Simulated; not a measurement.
# ZnBH2SOI: results and run times by method

ZnBH2SOI (SMILES O[B](I)[Zn][SH]) has 7 atoms, and is taken here as neutral and with spin multiplicity 1. A run at the CCSD(T)/def2-TZVPP level (246 basis functions) took 5.7 min, on 4 threads of an Arm Neoverse V1.

Neighbour distances include: B–I 2.19 Å, Zn–S 2.18 Å, Zn–B 2.06 Å, B–O 1.34 Å. Single points, computed with an electronic-structure code. Settings: core potential. Each run used 4 threads of an Arm Neoverse V1.

| Method | Basis | Energy (hartree) | Correlation energy (hartree) | HOMO–LUMO gap (eV) | Dipole (D) | Wall time | Notes |
| --- | --- | --- | --- | --- | --- | --- | --- |
| LDA | def2-TZVPP (246 functions) | −2571.25233 | – | 3.36 | – | 1.6 s |  |
| BLYP-D4 | def2-TZVPP (246 functions) | −2576.76222 | – | 3.44 | – | 2.6 s |  |
| B97M-V | def2-TZVPP (246 functions) | −2576.25484 | – | 3.94 | – | 12 s |  |
| r²SCAN-D4 | def2-TZVPP (246 functions) | −2576.76721 | – | 3.90 | 2.19 | 6.5 s | also forces |
| HSE06-D4 | def2-TZVPP (246 functions) | −2576.24312 | – | 4.66 | – | 5.5 s |  |
| PBE0-D4 | def2-TZVPP (246 functions) | −2576.25873 | – | 5.43 | – | 5.5 s |  |
| r²SCAN0-D4 | def2-TZVPP (246 functions) | −2576.68494 | – | 5.70 | – | 8.0 s |  |
| PBE-QIDH | def2-TZVPP (246 functions) | −2575.75211 | – | – | – | 8.0 s | 20 frozen orbitals |
| MP2 | def2-QZVPP (426 functions) | −2574.69197 | −1.76290 | – | – | 24 s | 20 frozen orbitals |
| RPA@PBE | def2-TZVPP (246 functions) | −2574.85115 | −2.06589 | – | – | 7.5 s | 20 frozen orbitals |
| CCSD(T) | def2-TZVPP (246 functions) | −2574.37792 | −1.50728 | – | – | 5.7 min | 20 frozen orbitals |

On like hardware and at like settings, PBE-QIDH/def2-TZVPP took about 5.0 times as long as LDA/def2-TZVPP, RPA@PBE/def2-TZVPP about 4.7 times and CCSD(T)/def2-TZVPP about 210 times. No ratio to LDA/def2-TZVPP is drawn for r²SCAN-D4/def2-TZVPP or MP2/def2-QZVPP, since the runs differ in settings.

The CCSD(T)/def2-TZVPP run was launched with `dft run in.yaml --threads 4 --pin off --events-out ev --progress --plain --max-ram 10444MiB`.

Each time is the wall time of a single run on a host shared with other jobs, which makes it rough. The program was a development build of December 2026, and later builds may differ in speed. Unless noted, its times include a search for a lower state from other starts. Results belong to these settings; their convergence is not shown here.
